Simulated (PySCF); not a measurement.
# The cost of calculations on C5H8O3

C5H8O3 (SMILES COC=CC(=O)OC) has 16 atoms, and is taken here as neutral and with spin multiplicity 1. An NMR calculation at the PBE0/pcSseg-1 level (176 basis functions) needed 25 s in PySCF, on 1 thread of an Arm Neoverse V2.

Neighbour distances: C–O 1.21 to 1.42 Å, C–C 1.34 to 1.46 Å, C–H 1.08 to 1.09 Å. NMR calculations with fields on a grid, run with PySCF 2.14.0 (with in-house routines). Settings: density fitting. Each one ran with 1 thread of an Arm Neoverse V2.
- BHandHLYP (MINI, 48 functions): 8.1 s; mean C shielding 136.0 ppm, mean H shielding 26.26 ppm, HOMO–LUMO gap 8.78 eV
- PBE0 (pcSseg-1, 176 functions; also field gradients): 25 s; mean C shielding 76.1 ppm, mean H shielding 27.24 ppm, HOMO–LUMO gap 6.51 eV

No ratio is drawn from the two times, since the runs differ in settings.

Each time is the wall time of a single run on a shared host, where other jobs can slow it. The results hold for the settings shown, and need not be converged.
